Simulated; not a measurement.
# The cost of calculations on C3H5AlS

C3H5AlS (SMILES C=[C]1[S][Al]1[CH3]) has 10 atoms, and is taken here as neutral and with spin multiplicity 1. A run at the CCSD(T)/def2-TZVPP level (247 basis functions) finished in 1.7 min, on 4 threads of an Arm Neoverse V2. Every run below took under five minutes.

Neighbour distances include: Al–S 2.14 Å, C–S 1.85 Å, Al–C 1.88 to 1.93 Å, C–C 1.32 Å. Single points, run with an electronic-structure code. Each one ran with 4 threads of an Arm Neoverse V2.

| Method | Basis | Energy (hartree) | Correlation energy (hartree) | HOMO–LUMO gap (eV) | Dipole (D) | Wall time | Notes |
| --- | --- | --- | --- | --- | --- | --- | --- |
| LDA | def2-TZVPP (247 functions) | −754.48133 | – | 3.24 | – | 1.2 s |  |
| BLYP-D4 | def2-TZVPP (247 functions) | −757.96608 | – | 3.25 | – | 2.0 s |  |
| B97M-V | def2-TZVPP (247 functions) | −757.84951 | – | 3.67 | – | 9.0 s |  |
| r²SCAN-D4 | def2-TZVPP (247 functions) | −757.87934 | – | 3.71 | 3.43 | 4.9 s | also forces |
| HSE06-D4 | def2-TZVPP (247 functions) | −757.58895 | – | 4.31 | – | 3.3 s |  |
| LC-ωPBE | def2-TZVPP (247 functions) | −757.71119 | – | 9.64 | – | 2.6 s |  |
| PBE0-D4 | def2-TZVPP (247 functions) | −757.60948 | – | 5.07 | – | 3.0 s |  |
| PBE-QIDH | def2-TZVPP (247 functions) | −757.40623 | – | – | – | 5.5 s | 13 frozen orbitals |
| MP2 | def2-QZVPP (461 functions) | −756.82076 | −0.79006 | – | – | 24 s | 13 frozen orbitals |
| RPA@PBE | def2-TZVPP (247 functions) | −757.18614 | −1.23359 | – | – | 6.5 s | 13 frozen orbitals |
| CCSD(T) | def2-TZVPP (247 functions) | −756.82632 | −0.81857 | – | – | 1.7 min | 13 frozen orbitals |

On like hardware and at like settings, PBE-QIDH/def2-TZVPP took about 4.6 times as long as LDA/def2-TZVPP, RPA@PBE/def2-TZVPP about 5.4 times and CCSD(T)/def2-TZVPP about 86 times. No ratio to LDA/def2-TZVPP is drawn for r²SCAN-D4/def2-TZVPP or MP2/def2-QZVPP, since the runs differ in settings.

The CCSD(T)/def2-TZVPP run was launched with `dft run in.yaml --threads 4 --pin off --events-out ev --progress --plain --max-ram 10444MiB`.

Times are wall-clock times, each measured once on a shared host, where other jobs can slow it. The times of the program are those of a development build of December 2026. Unless noted, its times include a search for a lower state from other starts. The results hold for the settings shown, and need not be converged.
